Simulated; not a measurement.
# GeSiH4OBrF: results and run times by method

GeSiH4OBrF (SMILES [F][GeH2][O][SiH2]Br) has 9 atoms, and is taken here as neutral and with spin multiplicity 1. A run at the CCSD(T)/def2-SVP level (130 basis functions) took 18 s, on 2 threads of an Intel Xeon 6975P-C (Granite Rapids). Every run below took under a minute.

Neighbour distances include: Si–Br 2.24 Å, Ge–F 1.77 Å, Ge–O 1.80 Å, Si–O 1.65 Å. Single points, run with an electronic-structure code. Each run used 2 threads of an Intel Xeon 6975P-C (Granite Rapids).

| Method | Basis | Energy (hartree) | Correlation energy (hartree) | Wall time | Notes |
| --- | --- | --- | --- | --- | --- |
| MP2 | def2-TZVPP (256 functions) | −5114.74081 | −1.13445 | 7.2 s | 25 frozen orbitals |
| CCSD(T) | def2-SVP (130 functions) | −5113.65617 | −0.96687 | 18 s | 25 frozen orbitals |

No ratio is drawn from the two times, since the runs differ in settings.

Another geometry was used too. Neighbour distances include: Si–Br 2.20 Å, Ge–F 1.74 Å, Ge–O 1.72 Å, Si–O 1.62 Å. Single point, computed with an electronic-structure code. Settings: def2-SVP (130 functions); no search from other starts. r²SCAN-D4 took 1.5 s on 2 threads of an Intel Xeon 6975P-C (Granite Rapids). Result: energy −5117.34078 hartree, HOMO–LUMO gap 7.05 eV.

The CCSD(T)/def2-SVP run was launched with `dft run input.yaml --threads 2 --pin off --max-ram 4350MiB --events-out events.jsonl --progress --plain --runs-dir runs`.

Each time is the wall time of a single run on a host shared with other jobs, which makes it rough. The times of the program are those of a development build of December 2026. Unless noted, its times include a search for a lower state from other starts. Results belong to these settings; their convergence is not shown here.
